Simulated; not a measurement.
# What PBE and CCSD(T) cost for Ti2H7O7Cl

Ti2H7O7Cl has 17 atoms, and is taken here as neutral and with spin multiplicity 1. A run at the CCSD(T)/def2-TZVPP level took 75 s, on one NVIDIA H100 GPU and 4 threads of an AMD EPYC 7R13 (Zen 3). Every run below took under five minutes.

Neighbour distances include: Ti–Ti 3.16 Å, Ti–O 1.76 to 1.90 Å, Ti–H 2.37 Å, Cl–H 1.54 Å. No bond of normal length joins Ti2H6O7 and HCl, which come within 1.22 Å. The geometry comes from a search for a transition state. Single points, run with an electronic-structure code. Settings: def2-TZVPP. Each run used one NVIDIA H100 GPU and 4 threads of an AMD EPYC 7R13 (Zen 3).

| Method | Energy (hartree) | Dipole (D) | Wall time | Notes |
| --- | --- | --- | --- | --- |
| LDA | −2681.40081 | 3.43 | 3.8 s | also forces |
| PBE-D4 | −2689.52720 | 3.47 | 4.4 s | also forces |
| B97M-V | −2689.94947 | 3.57 | 6.8 s | also forces |
| r²SCAN-D4 | −2690.34907 | 3.61 | 5.5 s | also forces |
| B3LYP-D4 | −2690.73373 | 3.57 | 4.4 s | also forces |
| PBE0-D4 | −2689.54211 | 3.63 | 5.4 s | also forces |
| ωB97M-V | −2690.34172 | 3.66 | 6.9 s | also forces |
| B2PLYP | −2689.86686 | – | 4.8 s |  |
| MP2 | −2687.89042 | – | 5.2 s |  |
| CCSD(T) | −2688.02781 | – | 75 s |  |

No ratio to PBE-D4 is drawn for the higher levels, because of different settings or a GPU on a shared host.

Each time is the wall time of a single run on a host shared with other jobs, which makes it rough. Other jobs may have used the GPU too. The times of the program are those of a development build of December 2026. Unless noted, its times include a search for a lower state from other starts. The results hold for the settings shown, and need not be converged.
